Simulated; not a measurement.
# The cost of calculations on Si3H3F

Si3H3F (SMILES F[SiH]1[SiH]=[SiH]1) has 7 atoms, and is taken here as neutral and with spin multiplicity 1. A run at the CCSD(T)/def2-TZVP level (160 basis functions) needed 19 s, on 2 threads of an Intel Xeon Platinum 8259CL (Cascade Lake).

Neighbour distances: Si–Si 2.13 to 2.27 Å, Si–F 1.63 Å, Si–H 1.49 Å. Single points, computed with an electronic-structure code. Each run used 2 threads of an Intel Xeon Platinum 8259CL (Cascade Lake).

| Method | Basis | Energy (hartree) | Correlation energy (hartree) | HOMO–LUMO gap (eV) | Dipole (D) | Wall time | Notes |
| --- | --- | --- | --- | --- | --- | --- | --- |
| PBE0 | def2-TZVPD (196 functions) | −969.72134 | – | 4.56 | 2.01 | 7.5 s | also forces |
| CCSD(T) | def2-TZVP (160 functions) | −968.67180 | −0.65127 | – | – | 19 s | 16 frozen orbitals |

No ratio is drawn from the two times, since the runs differ in settings.

The CCSD(T)/def2-TZVP run was launched with `dft run input.yaml --threads 2 --pin off --max-ram 4350MiB --events-out events.jsonl --progress --plain --runs-dir runs`.

Each time is the wall time of a single run on a host shared with other jobs, which makes it rough. The times of the program are those of a development build of December 2026. Unless noted, its times include a search for a lower state from other starts. The results hold for the settings shown, and need not be converged.
